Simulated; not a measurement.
# LiSi54: results and run times by method

The system is a supercell of composition LiSi54 with a charge of +1 per cell. A run at the HSE06 level (55 atoms, 1×1×1 shifted k mesh) took 12 s, on one NVIDIA H100 GPU and 4 threads of an AMD EPYC 7R13 (Zen 3).

Cell: 55 atoms, edges of 11.603 Å, angles of 60°, 20.08 Å³ per atom. Single points with forces, run with an electronic-structure code. Settings: no spin polarisation. Hardware for each run: one NVIDIA H100 GPU and 4 threads of an AMD EPYC 7R13 (Zen 3).

| Method | Basis | k mesh | Gap (eV) | Largest force (eV/Å) | Wall time |
| --- | --- | --- | --- | --- | --- |
| PBE | PAW (an earlier set), 420 eV | 2×2×2 shifted | 0.95 | 0.108 | 4.5 s |
| r²SCAN | PAW (an earlier set), 500 eV | 1×1×1 shifted | 1.26 | 0.028 | 3.9 s |
| HSE06 | PAW (an earlier set), 420 eV | 1×1×1 shifted | – | 0.033 | 12 s |

No ratio to PBE is drawn for r²SCAN or HSE06, since the runs differ in settings. At one k point in this cell, the results of HSE06 may be off.

Times are wall-clock times, each measured once on a host shared with other jobs, which makes it rough. Other jobs may have used the GPU too. The program was a development build of December 2026, and later builds may differ in speed. Gaps lie between the cell's highest filled and lowest empty level on the k mesh. The results hold for the settings shown, and need not be converged.
